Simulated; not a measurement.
CH2Cl3Nb at 3 levels of theory: results, times and hardware

CH2Cl3Nb has 7 atoms, and is taken here with a charge of −1 and with spin multiplicity 2. A run at the PBE0-D4/def2-TZVPD level (233 basis functions) needed 7.5 s, on 4 threads of an Intel Xeon Platinum 8488C (Sapphire Rapids), building on an earlier run. Every run below took under ten seconds.

Neighbour distances: Nb–Cl 2.29 to 2.31 Å, Nb–C 1.90 Å, C–H 1.11 Å. Single points, computed with an electronic-structure code. Settings: def2-TZVPD (233 functions); unrestricted; no search from other starts; core potential; started from an earlier run. Each run used 4 threads of an Intel Xeon Platinum 8488C (Sapphire Rapids).

Method     Energy (hartree)  Wall time
PBE-D4     −1476.59655       3.2 s
r²SCAN-D4  −1477.10350       6.5 s
PBE0-D4    −1476.67252       7.5 s

No ratio to PBE-D4 is drawn for r²SCAN-D4 or PBE0-D4, because of a start from an earlier run. The highest filled level lies above zero in at least one run, where the extra charge is then held only by the finite basis.

The PBE0-D4 run was launched with:
    dft run in.yaml --threads 4 --pin off --events-out ev --progress --plain --max-ram 3916MiB

Each time is the wall time of a single run on a shared host, where other jobs can slow it. The times of the program are those of a development build of December 2026. Results belong to these settings; their convergence is not shown here.
